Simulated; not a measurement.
# C3H15DySi3 at 5 levels of theory: results, times and hardware

C3H15DySi3 has 22 atoms, and is taken here as neutral and with spin multiplicity 6, which need not be its ground state. A run at the RPA@PBE/def2-SVP level (249 basis functions) needed 85 s, on 4 threads of an Arm Neoverse V2, building on an earlier run.

Neighbour distances include: Dy–Si 3.06 to 3.45 Å, Dy–C 2.33 to 2.38 Å, Si–C 1.84 to 1.87 Å, Dy–H 2.44 to 2.45 Å. Single points, run with an electronic-structure code. Settings: unrestricted; no search from other starts; core potential; started from an earlier run. Hardware for each run: 4 threads of an Arm Neoverse V2.
- PBE-D4 (def2-SVP, 249 functions): 61 s; energy −1875.34029 hartree
- r²SCAN-D4 (def2-TZVP, 387 functions; also forces): 5.8 min; energy −1875.95012 hartree, dipole 2.49 D
- PBE0-D4 (def2-SVP, 249 functions): 2.0 min; energy −1875.28640 hartree
- MP2 (def2-SVP, 249 functions; 22 frozen orbitals): 2.6 min; energy −1872.28263 hartree, correlation energy −1.68894 hartree
- RPA@PBE (def2-SVP, 249 functions; 22 frozen orbitals): 85 s; energy −1873.07804 hartree, correlation energy −2.67000 hartree

No ratio to PBE-D4/def2-SVP is drawn for the higher levels, because of different settings or a start from an earlier run.

The RPA@PBE/def2-SVP run was launched with `dft run in.yaml --threads 4 --pin off --events-out ev --progress --plain --max-ram 6963MiB`.

Times are wall-clock times, each measured once on a host shared with other jobs, which makes it rough. The times of the program are those of a development build of December 2026. Results belong to these settings; their convergence is not shown here.
